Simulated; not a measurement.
# CH5BrOSi: results and run times by method

CH5BrOSi (SMILES O[SiH2]CBr) has 9 atoms, and is taken here as neutral and with spin multiplicity 1. A run at the CCSD(T)/def2-TZVPP level (222 basis functions) took 38 s, on 4 threads of an Intel Xeon 6975P-C (Granite Rapids).

Neighbour distances include: C–Br 1.95 Å, Si–O 1.65 Å, Si–C 1.88 Å, Si–H 1.48 to 1.49 Å. Single points, computed with an electronic-structure code. Each run used 4 threads of an Intel Xeon 6975P-C (Granite Rapids).

| Method | Basis | Energy (hartree) | Correlation energy (hartree) | HOMO–LUMO gap (eV) | Dipole (D) | Wall time | Notes |
| --- | --- | --- | --- | --- | --- | --- | --- |
| BLYP-D4 | def2-TZVPP (222 functions) | −2980.09310 | – | 5.05 | – | 1.5 s |  |
| revPBE-D4 | def2-TZVPP (222 functions) | −2979.79259 | – | 5.14 | – | 1.5 s |  |
| B97M-V | def2-TZVPP (222 functions) | −2979.53555 | – | 5.78 | – | 5.5 s |  |
| r²SCAN-D4 | def2-TZVPP (222 functions) | −2979.99384 | – | 5.69 | 2.32 | 3.5 s | also forces |
| HSE06-D4 | def2-TZVPP (222 functions) | −2979.54197 | – | 6.58 | – | 2.4 s |  |
| PBE0-D4 | def2-TZVPP (222 functions) | −2979.55045 | – | 7.35 | – | 2.3 s |  |
| r²SCAN0-D4 | def2-TZVPP (222 functions) | −2979.97550 | – | 7.74 | – | 3.3 s |  |
| B2PLYP | def2-TZVPP (222 functions) | −2979.50636 | – | – | – | 3.9 s | 16 frozen orbitals |
| MP2 | def2-QZVPP (423 functions) | −2978.34591 | −1.17515 | – | – | 18 s | 16 frozen orbitals |
| RPA@PBE | def2-TZVPP (222 functions) | −2978.36007 | −1.30712 | – | – | 3.8 s | 16 frozen orbitals |
| CCSD(T) | def2-TZVPP (222 functions) | −2977.98625 | −0.87983 | – | – | 38 s | 16 frozen orbitals |

On like hardware and at like settings, B2PLYP/def2-TZVPP took about 2.6 times as long as BLYP-D4/def2-TZVPP, RPA@PBE/def2-TZVPP about 2.5 times and CCSD(T)/def2-TZVPP about 25 times. No ratio to BLYP-D4/def2-TZVPP is drawn for r²SCAN-D4/def2-TZVPP or MP2/def2-QZVPP, since the runs differ in settings.

The CCSD(T)/def2-TZVPP run was launched with `dft run in.yaml --threads 4 --pin off --events-out ev --progress --plain --max-ram 10444MiB`.

Times are wall-clock times, each measured once on a shared host, where other jobs can slow it. The times of the program are those of a development build of December 2026. Unless noted, its times include a search for a lower state from other starts. The results hold for the settings shown, and need not be converged.
